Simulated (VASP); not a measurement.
# SrBiN2Br at 2 levels of theory: results, times and hardware

The system is a crystal of composition SrBiN2Br. A run at the PBE0 level (10 atoms, 2×2×2 k mesh) took 80 min in VASP, with 1 MPI rank on an AMD EPYC 7R13 (Zen 3).

Cell: 10 atoms, space group Cmcm, edges of 5.811, 7.084 and 5.689 Å, angles of 90°, 90° and 65.8°, 21.36 Å³ per atom. Single point with forces, stress and fields on a grid, computed with VASP 6.6.1. Settings: plane waves to 520 eV with PAW (Bi_d, Br, N, Sr_sv); a 2×2×2 k mesh; no spin polarisation. PBE0 (PRECFOCK = Fast) took 80 min with 1 MPI rank on an AMD EPYC 7R13 (Zen 3). Result: no gap, pressure 0.7 GPa, largest force 1.806 eV/Å.

The forces show that the atoms are well away from equilibrium. The time of PBE0 includes a first step with PBE, which took 2.2 min.

Another cell: 10 atoms, space group Cmcm, edges of 4.146, 7.436 and 5.839 Å, angles of 90°, 90° and 73.8°, 17.29 Å³ per atom. Single point with forces and stress, run with VASP 6.6.1. Settings: plane waves to 600 eV with PAW (Bi_d, Br, N, Sr_sv); a 5×5×4 k mesh; no spin polarisation. PBE took 2.8 min with 1 MPI rank on an AMD EPYC (Zen 5). Result: gap 0.16 eV, pressure 20.4 GPa, largest force 0.113 eV/Å.

Each step of the PBE0 run was launched with `mpirun -np 1 vasp_std > vasp.out`.

Each time is the wall time of a single run on a host shared with other jobs, which makes it rough. Gaps are read on the k mesh, which can miss the band edges. The 2×2×2 mesh is coarse, and a denser one would cost more. The results hold for the settings shown, and need not be converged.
